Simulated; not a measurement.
# What r²SCAN and PBE0 cost for C2H5OSi

C2H5OSi has 9 atoms, and is taken here with a charge of +1 and with spin multiplicity 1. A geometry optimisation at the PBE0-D4/def2-SVP level (85 basis functions) took 34 s, on 2 threads of an Arm Neoverse N1.

Neighbour distances at the start include: Si–O 1.56 Å, C–O 1.38 Å, C–C 1.32 Å, Si–H 1.44 to 1.45 Å. Geometry optimisation, computed with an electronic-structure code. Settings: def2-SVP (85 functions); unrestricted. PBE0-D4 took 34 s on 2 threads of an Arm Neoverse N1. Result: energy −443.11001 hartree.

Neighbour distances at the start include: Si–O 1.60 Å, C–O 1.39 Å, C–C 1.34 Å, Si–H 1.48 to 1.49 Å. Geometry optimisation, computed with an electronic-structure code. Settings: def2-SVP (85 functions). r²SCAN-D4 took 37 s on 1 thread of an Arm Neoverse V2. Result: energy −443.29184 hartree.

The PBE0-D4 run was launched with `dft run input.yaml --threads 2 --pin off --max-ram 3072MiB --backend cpu --events-out ev --progress --plain --runs-dir out`.

Each time is the wall time of a single run on a host shared with other jobs, which makes it rough. The program was a development build of December 2026, and later builds may differ in speed. Unless noted, its times include a search for a lower state from other starts. The results hold for the settings shown, and need not be converged.
